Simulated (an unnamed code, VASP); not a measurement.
# What r²SCAN cost for Rh2PdS4

The system is a crystal of composition Rh2PdS4. A relaxation of cell and atoms at the r²SCAN+rVV10 level (7 atoms, 6×4×4 k mesh) needed 64 s in the unnamed code, on 4 threads of an Arm Neoverse V1.

Starting cell: 7 atoms, space group P2/m, edges of 3.507, 5.942 and 5.974 Å, angles of 108.7°, 90° and 90°, 16.84 Å³ per atom. Relaxation of cell and atoms, computed with the unnamed code. Settings: plane waves to 500 eV with PAW; a 6×4×4 k mesh; no spin polarisation. r²SCAN+rVV10 took 64 s on 4 threads of an Arm Neoverse V1. Result: relaxed volume 17.08 Å³/atom, no gap.

The cell is the same as at the start above. Single point with forces, stress and fields on a grid, run with VASP 6.6.1. Settings: plane waves to 500 eV with PAW (Pd, Rh_pv, S); a 6×4×4 k mesh; no spin polarisation; PBEsol. Result: no gap, pressure −0.1 GPa, largest force 0.005 eV/Å.

The r²SCAN+rVV10 run was launched with `dft run input.yaml --threads 4 --pin off --max-ram 4608MiB --backend cpu --events-out ev --progress --plain --runs-dir out`.

Times are wall-clock times, each measured once on a host shared with other jobs, which makes it rough. The times of the unnamed code are those of a development build of December 2026. The results hold for the settings shown, and need not be converged.
